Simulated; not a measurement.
# The cost of calculations on CrAl

CrAl has 2 atoms, and is taken here with a charge of +1 and with spin multiplicity 5, which need not be its ground state. A run at the PBE0-D4/def2-SVP level (49 basis functions) finished in 6.5 s, on 2 threads of an Intel Xeon at 2.7 GHz.

Neighbour distances: Cr–Al 2.81 Å. Single points, computed with an electronic-structure code. Settings: unrestricted. Hardware for each run: 2 threads of an Intel Xeon at 2.7 GHz.

| Method | Basis | Energy (hartree) | Wall time | Notes |
| --- | --- | --- | --- | --- |
| LDA | def2-TZVPP | −1283.28281 | 9.4 s |  |
| PBE-D4 | def2-TZVPP | −1286.23211 | 20 s |  |
| r²SCAN-D4 | def2-TZVPP | −1286.54074 | 43 s |  |
| B3LYP-D4 | def2-TZVPP | −1286.64952 | 13 s |  |
| PBE0-D4 | def2-SVP (49 functions) | −1286.05694 | 6.5 s |  |
| ωB97M-V | def2-TZVPP | −1286.52471 | 50 s |  |
| B2PLYP | def2-TZVPP | −1286.31288 | 19 s | 10 frozen orbitals |

No ratio to PBE-D4/def2-TZVPP is drawn for the higher levels, because of different settings or searches for a lower state. ⟨S²⟩ of the unrestricted determinant reaches 6.99, against 6.00 for a pure spin state.

The PBE0-D4/def2-SVP run was launched with `dft run input.yaml --threads 2 --pin off --max-ram 5120MiB --backend cpu --events-out ev --progress --plain --runs-dir out`.

Times are wall-clock times, each measured once on a shared host, where other jobs can slow it. The program was a development build of December 2026, and later builds may differ in speed. Unless noted, its times include a search for a lower state from other starts. The results hold for the settings shown, and need not be converged.
